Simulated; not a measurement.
# Timings for InH3O2Cl2: CAM-B3LYP and PBE0

InH3O2Cl2 has 8 atoms, and is taken here as neutral and with spin multiplicity 1. A geometry optimisation at the PBE0-D4/def2-SVP level (105 basis functions) needed 76 s, on 2 threads of an Arm Neoverse V2. Every run below took under five minutes.

Neighbour distances at the start: In–Cl 2.31 to 2.42 Å, In–O 1.98 Å, O–H 0.97 to 0.98 Å. No bond of normal length joins InHOCl2 and H2O, which come within 2.57 Å. Geometry optimisation, computed with an electronic-structure code. Settings: def2-SVP (105 functions); core potential. PBE0-D4 took 76 s on 2 threads of an Arm Neoverse V2. Result: energy −1262.05798 hartree, dipole 3.48 D.

Neighbour distances at the start: In–Cl 2.32 to 2.41 Å, In–O 1.97 Å, O–H 0.97 to 0.99 Å. No bond of normal length joins InHOCl2 and H2O, which come within 2.57 Å. Geometry optimisation, computed with an electronic-structure code. Settings: def2-SVP (105 functions); core potential. CAM-B3LYP-D4 took 16 s on 4 threads of an AMD EPYC 9R45 (Zen 5). Result: energy −1262.47316 hartree, dipole 3.21 D.

The PBE0-D4 run was launched with `dft run input.yaml --threads 2 --pin off --max-ram 3072MiB --backend cpu --events-out ev --progress --plain --runs-dir out`.

Times are wall-clock times, each measured once on a host shared with other jobs, which makes it rough. The program was a development build of December 2026, and later builds may differ in speed. Unless noted, its times include a search for a lower state from other starts. The results hold for the settings shown, and need not be converged.
